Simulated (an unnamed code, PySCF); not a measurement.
# Timings for CH11NSi3: r²SCAN, CCSD(T) and more

CH11NSi3 (SMILES C[Si](N)([SiH3])[SiH3]) has 16 atoms, and is taken here as neutral and with spin multiplicity 1. A run at the CCSD(T)/def2-SVP level (137 basis functions) finished in 26 s in the unnamed code, on 2 threads of an Arm Neoverse V2.

Neighbour distances include: Si–Si 2.35 to 2.37 Å, Si–N 1.75 Å, Si–C 1.88 Å, Si–H 1.50 Å. Single points, computed with the unnamed code. Each one ran with 2 threads of an Arm Neoverse V2.
- MP2 (def2-TZVPP, 342 functions; 17 frozen orbitals): 16 s; energy −966.39774 hartree, correlation energy −0.77766 hartree
- CCSD(T) (def2-SVP, 137 functions; 17 frozen orbitals): 26 s; energy −965.92509 hartree, correlation energy −0.72801 hartree

No cost ratio is given, since the runs differ in settings.

Another geometry was used too. Neighbour distances include: Si–Si 2.33 to 2.34 Å, Si–N 1.74 Å, Si–C 1.91 Å, Si–H 1.47 Å. NMR calculation with field gradients, run with PySCF 2.14.0 (with in-house routines). Settings: pcSseg-1 (161 functions); density fitting; PBE0. Result: mean C shielding 185.3 ppm, mean H shielding 29.79 ppm, HOMO–LUMO gap 6.50 eV.

Another geometry was used too. Neighbour distances include: Si–Si 2.32 to 2.34 Å, Si–N 1.74 Å, Si–C 1.91 Å, Si–H 1.47 Å. Single point, computed with the unnamed code. Settings: def2-SVP (137 functions); no search from other starts. r²SCAN-D4 took 3.3 s on 2 threads of an Arm Neoverse V2. Result: energy −967.48830 hartree, HOMO–LUMO gap 4.90 eV.

The CCSD(T)/def2-SVP run was launched with `dft run input.yaml --threads 2 --pin off --max-ram 5220MiB --events-out events.jsonl --progress --plain --runs-dir runs`.

Times are wall-clock times, each measured once on a host shared with other jobs, which makes it rough. The unnamed code was a development build of December 2026, and later builds may differ in speed. Unless noted, its times include a search for a lower state from other starts. The results hold for the settings shown, and need not be converged.
